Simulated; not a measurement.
How long does CCSDT(Q) take for GeSiO?

GeSiO has 3 atoms, and is taken here with a charge of +1 and with spin multiplicity 2. A run at the CCSDT(Q)/cc-pVDZ level (59 basis functions) finished in 1.8 min, on 1 thread of an Arm Neoverse V1. Every run below took under five minutes.

Neighbour distances: Ge–Si 2.34 Å, Si–O 1.52 Å. Single points, run with an electronic-structure code. Settings: cc-pVDZ (59 functions). Each one ran with 1 thread of an Arm Neoverse V1.

Method    Energy (hartree)  Correlation energy (hartree)  Wall time  Notes
PBE       −2440.80791       –                             10 s       unrestricted
B97M-V    −2440.84165       –                             18 s       unrestricted
r²SCAN    −2441.25582       –                             12 s       unrestricted; also forces
HF        −2438.79264       –                             6.5 s      unrestricted
B3LYP     −2441.39785       –                             4.5 s      unrestricted
BHLYP     −2441.27241       –                             4.9 s      unrestricted
ωB97M-V   −2441.19006       –                             18 s       unrestricted; also forces
B2PLYP    −2440.74405       –                             7.5 s      20 frozen orbitals; unrestricted
MP2       −2439.12095       −0.33136                      15 s       20 frozen orbitals; restricted open-shell; also forces
RPA@PBE   −2439.27979       −0.53501                      13 s       20 frozen orbitals; unrestricted
CCSD(T)   −2439.15165       −0.36206                      25 s       20 frozen orbitals; restricted open-shell; also forces
CCSDT(Q)  −2439.15589       −0.36325                      1.8 min    20 frozen orbitals; unrestricted

No ratio to PBE is drawn for the higher levels, because of different settings or searches for a lower state. MP2 gives 92 % of the correlation energy of CCSD(T).

The CCSDT(Q) run was launched with:
    dft run in.yaml --threads 1 --pin off --events-out ev --progress --plain --max-ram 2393MiB

Times are wall-clock times, each measured once on a host shared with other jobs, which makes it rough. The program was a development build of December 2026, and later builds may differ in speed. Unless noted, its times include a search for a lower state from other starts. Results belong to these settings; their convergence is not shown here.
